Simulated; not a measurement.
# The cost of calculations on CuH6O3Br

CuH6O3Br has 11 atoms, and is taken here with a charge of +1 and with spin multiplicity 2. A run at the CCSD(T)/def2-SVP level (135 basis functions) took 70 s, on 4 threads of an Intel Xeon at 2.6 GHz, building on an earlier run.

Neighbour distances: Cu–Br 2.31 Å, Cu–O 2.00 to 2.02 Å, O–H 0.97 Å. Single points, computed with an electronic-structure code. Settings: unrestricted; no search from other starts. Each run used 4 threads of an Intel Xeon at 2.6 GHz.

| Method | Basis | Energy (hartree) | Correlation energy (hartree) | Wall time | Notes |
| --- | --- | --- | --- | --- | --- |
| PBE-D4 | def2-TZVP (222 functions) | −4443.03694 | – | 3.8 s | started from an earlier run; also forces |
| r²SCAN-D4 | def2-TZVP (222 functions) | −4443.77704 | – | 7.0 s | started from an earlier run |
| HF | 6-31G (93 functions) | −4438.64107 | – | 1.4 s |  |
| BHLYP-D4 | def2-TZVP (222 functions) | −4443.73778 | – | 18 s | started from an earlier run |
| HSE06-D4 | def2-TZVP (222 functions) | −4443.11721 | – | 8.5 s | started from an earlier run |
| PBE0-D4 | def2-TZVP (222 functions) | −4443.12637 | – | 9.0 s | started from an earlier run |
| PBE-QIDH | def2-TZVP (222 functions) | −4442.48860 | – | 13 s | 21 frozen orbitals; started from an earlier run |
| MP2 | def2-TZVP (222 functions) | −4440.80837 | −1.36169 | 7.5 s | 21 frozen orbitals; started from an earlier run |
| RPA@PBE | def2-TZVP (222 functions) | −4441.37872 | −2.08356 | 7.0 s | 21 frozen orbitals; started from an earlier run |
| CCSD(T) | def2-SVP (135 functions) | −4439.73953 | −1.11264 | 70 s | 21 frozen orbitals; started from an earlier run |

No ratio to PBE-D4/def2-TZVP is drawn for the higher levels, since the runs differ in settings.

The CCSD(T)/def2-SVP run was launched with `dft run in.yaml --threads 4 --pin off --events-out ev --progress --plain --max-ram 4787MiB`.

Each time is the wall time of a single run on a host shared with other jobs, which makes it rough. The times of the program are those of a development build of December 2026. Results belong to these settings; their convergence is not shown here.
